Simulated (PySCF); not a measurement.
The cost of calculations on C2H6OSSi

C2H6OSSi (SMILES CC(=O)S[SiH3]) has 11 atoms, and is taken here as neutral and with spin multiplicity 1. An NMR calculation at the B3LYP/pcSseg-2 level (278 basis functions) needed 35 s in PySCF, on 1 thread of an Arm Neoverse V2.

Neighbour distances include: Si–S 2.17 Å, C–S 1.80 Å, C–O 1.20 Å, C–C 1.50 Å. NMR calculations, computed with PySCF 2.14.0 (with in-house routines). Settings: pcSseg-2 (278 functions); density fitting.

Method  Mean C shielding (ppm)  Mean H shielding (ppm)  HOMO–LUMO gap (eV)  Wall time  Hardware
LDA     56.0                    27.16                   4.39                31 s       1 thread, Arm Neoverse V2
PBE     58.3                    27.67                   4.44                40 s       1 thread, Arm Neoverse V2
B3LYP   55.1                    27.95                   6.45                35 s       1 thread, Arm Neoverse V2
PBE0    61.2                    27.78                   6.92                30 s       1 thread, Intel Xeon Platinum 8488C (Sapphire Rapids)

With matching settings and hardware, B3LYP took about 0.88 times as long as PBE. A ratio under one can come from fewer iterations or a quieter host. No ratio to PBE is drawn for PBE0, since the runs differ in hardware.

Each time is the wall time of a single run on a shared host, where other jobs can slow it. The results hold for the settings shown, and need not be converged.
